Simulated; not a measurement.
InAlSbHO: results and run times by method

InAlSbHO has 5 atoms, and is taken here as neutral and with spin multiplicity 1. A run at the r²SCAN-D4/def2-SVP level (89 basis functions) took 5.7 s, on 1 thread of an Arm Neoverse V1.

Neighbour distances: Al–Sb 2.59 Å, In–O 2.04 Å, Al–O 1.65 Å, Al–H 1.55 Å. Single points, run with an electronic-structure code. Each one ran with 1 thread of an Arm Neoverse V1.

Method     Basis                    Energy (hartree)  Wall time  Notes
r²SCAN-D4  def2-SVP (89 functions)  −748.64413        5.7 s      no search from other starts; core potential
HF         STO-3G (69 functions)    −12247.64742      4.5 s

No ratio is drawn from the two times, since the runs differ in settings.

The r²SCAN-D4/def2-SVP run was launched with:
    dft run input.yaml --threads 1 --pin off --max-ram 2610MiB --events-out events.jsonl --progress --plain --runs-dir runs

Times are wall-clock times, each measured once on a host shared with other jobs, which makes it rough. The program was a development build of December 2026, and later builds may differ in speed. Unless noted, its times include a search for a lower state from other starts. The results hold for the settings shown, and need not be converged.
